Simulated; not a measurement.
What PBE0 and CCSD(T) cost for CH2BFGa

CH2BFGa has 6 atoms, and is taken here with a charge of +1 and with spin multiplicity 1. A run at the CCSD(T)/def2-TZVP level (153 basis functions) needed 67 s, on 1 thread of an Intel Xeon at 2.5 GHz (Skylake/Cascade Lake). Every run below took under five minutes.

Neighbour distances: Ga–C 2.44 Å, B–F 1.27 Å, B–C 1.43 Å, C–H 1.11 Å. Single points, computed with an electronic-structure code. Hardware for each run: 1 thread of an Intel Xeon at 2.5 GHz (Skylake/Cascade Lake).

Method   Basis                       Energy (hartree)  Correlation energy (hartree)  HOMO–LUMO gap (eV)  Wall time  Notes
PBE0     def2-TZVPD (186 functions)  −2088.25492       –                             5.46                16 s       also forces
CCSD(T)  def2-TZVP (153 functions)   −2086.98415       −0.71769                      –                   67 s       12 frozen orbitals

No cost ratio is given, since the runs differ in settings.

The CCSD(T)/def2-TZVP run was launched with:
    dft run input.yaml --threads 1 --pin off --max-ram 2610MiB --events-out events.jsonl --progress --plain --runs-dir runs

Times are wall-clock times, each measured once on a shared host, where other jobs can slow it. The program was a development build of December 2026, and later builds may differ in speed. Unless noted, its times include a search for a lower state from other starts. Results belong to these settings; their convergence is not shown here.
